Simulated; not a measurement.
# What r²SCAN and CCSD(T) cost for GeNH4O

GeNH4O (SMILES [NH2][GeH][OH]) has 7 atoms, and is taken here as neutral and with spin multiplicity 2. A run at the CCSD(T)/def2-SVP level (80 basis functions) took 12 s, on 1 thread of an Intel Xeon 6975P-C (Granite Rapids).

Neighbour distances include: Ge–O 1.80 Å, Ge–N 1.86 Å, Ge–H 1.57 Å, O–H 0.97 Å. Single points, computed with an electronic-structure code. Settings: unrestricted. Hardware for each run: 1 thread of an Intel Xeon 6975P-C (Granite Rapids).

| Method | Basis | Energy (hartree) | Correlation energy (hartree) | Dipole (D) | Wall time | Notes |
| --- | --- | --- | --- | --- | --- | --- |
| PBE0 | def2-TZVPD (167 functions) | −2209.03562 | – | 2.54 | 6.0 s | also forces |
| MP2 | def2-TZVPP (166 functions) | −2207.77119 | −0.69883 | – | 4.2 s | 11 frozen orbitals |
| CCSD(T) | def2-SVP (80 functions) | −2207.24517 | −0.61053 | – | 12 s | 11 frozen orbitals |

No ratio to PBE0/def2-TZVPD is drawn for MP2/def2-TZVPP or CCSD(T)/def2-SVP, since the runs differ in settings.

Another geometry was used too. Neighbour distances include: Ge–O 1.79 Å, Ge–N 1.85 Å, Ge–H 1.63 Å, O–H 0.95 Å. Single point, computed with an electronic-structure code. Settings: def2-SVP (80 functions); unrestricted; no search from other starts. r²SCAN-D4 took 1.9 s on 1 thread of an Intel Xeon 6975P-C (Granite Rapids). Result: energy −2208.93597 hartree.

The CCSD(T)/def2-SVP run was launched with `dft run input.yaml --threads 1 --pin off --max-ram 2610MiB --events-out events.jsonl --progress --plain --runs-dir runs`.

Times are wall-clock times, each measured once on a host shared with other jobs, which makes it rough. The program was a development build of December 2026, and later builds may differ in speed. Unless noted, its times include a search for a lower state from other starts. The results hold for the settings shown, and need not be converged.
